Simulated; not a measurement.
C4H5ClF2Si: results and run times by method

C4H5ClF2Si (SMILES CC#C[Si](F)(F)CCl) has 13 atoms, and is taken here as neutral and with spin multiplicity 3, which need not be its ground state. A run at the PBE0/def2-SVPD level (217 basis functions) finished in 44 s, on 4 threads of an Arm Neoverse V1. Every run below took under a minute.

Neighbour distances include: C–Cl 1.81 Å, Si–F 1.62 Å, Si–C 1.80 to 1.87 Å, C–C 1.22 to 1.45 Å. Single point, computed with an electronic-structure code. Settings: def2-SVPD (217 functions); unrestricted. PBE0 took 44 s on 4 threads of an Arm Neoverse V1. Result: energy −1103.59487 hartree.

Another geometry was used too. Neighbour distances include: C–Cl 1.79 Å, Si–F 1.60 Å, Si–C 1.83 to 1.90 Å, C–C 1.21 to 1.44 Å. Single point, run with an electronic-structure code. Settings: def2-SVP (145 functions); unrestricted; no search from other starts. r²SCAN-D4 took 13 s on 4 threads of an Arm Neoverse V1. Result: energy −1103.97810 hartree.

The PBE0/def2-SVPD run was launched with:
    dft run input.yaml --threads 4 --pin off --max-ram 7830MiB --events-out events.jsonl --progress --plain --runs-dir runs

Times are wall-clock times, each measured once on a shared host, where other jobs can slow it. The program was a development build of December 2026, and later builds may differ in speed. Unless noted, its times include a search for a lower state from other starts. Results belong to these settings; their convergence is not shown here.
